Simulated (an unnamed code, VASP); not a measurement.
What r²SCAN cost for RbSn

The system is a crystal of composition RbSn. A relaxation of cell and atoms at the r²SCAN level (2 atoms, 10×10×10 k mesh) needed 43 s in the unnamed code, on 1 thread of an Arm Neoverse V1.

Starting cell: 2 atoms, space group Pm-3m, edges of 4.271 Å, angles of 90°, 38.96 Å³ per atom. Relaxation of cell and atoms, run with the unnamed code. Settings: plane waves to 500 eV with PAW; a 10×10×10 k mesh; no spin polarisation. r²SCAN took 43 s on 1 thread of an Arm Neoverse V1. Result: relaxed volume 39.69 Å³/atom, no gap.

Another cell: 2 atoms, space group Pm-3m, edges of 4.336 Å, angles of 90°, 40.76 Å³ per atom. Single point, computed with VASP 6.6.1. Settings: plane waves to 500 eV with PAW (Rb_sv, Sn_d); a 10×10×10 k mesh; no spin polarisation; PBE. Result: no gap, pressure 0.0 GPa.

The r²SCAN run was launched with:
    dft run input.yaml --threads 1 --pin off --max-ram 2560MiB --backend cpu --events-out ev --progress --plain --runs-dir out

Times are wall-clock times, each measured once on a host shared with other jobs, which makes it rough. The times of the unnamed code are those of a development build of December 2026. Results belong to these settings; their convergence is not shown here.
